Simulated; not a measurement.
# Timings for LiCaSi2: PBE and r²SCAN

The system is a crystal of composition LiCaSi2. A run at the r²SCAN level (16 atoms, 4×9×3 k mesh) finished in 2.0 min, on 1 thread of an Arm Neoverse V1. Every run below took under five minutes.

Cell: 16 atoms, space group Pnma, edges of 7.951, 3.800 and 10.652 Å, angles of 90°, 20.11 Å³ per atom. Single points with forces and stress, run with an electronic-structure code. Settings: no spin polarisation. Hardware for each run: 1 thread of an Arm Neoverse V1.
- PBE (plane waves to 420 eV with PAW; 2×4×2 mesh): 17 s; no gap, pressure 0.2 GPa, largest force 0.291 eV/Å
- r²SCAN (plane waves to 500 eV with PAW; 4×9×3 mesh; also populations, fields on a grid and field gradients): 2.0 min; no gap, pressure 0.0 GPa, largest force 0.054 eV/Å

No cost ratio is given, since the runs differ in settings.

The r²SCAN run was launched with `dft run input.yaml --threads 1 --pin off --max-ram 2560MiB --backend cpu --events-out ev --progress --plain --runs-dir out`.

Times are wall-clock times, each measured once on a shared host, where other jobs can slow it. The times of the program are those of a development build of December 2026. The results hold for the settings shown, and need not be converged.
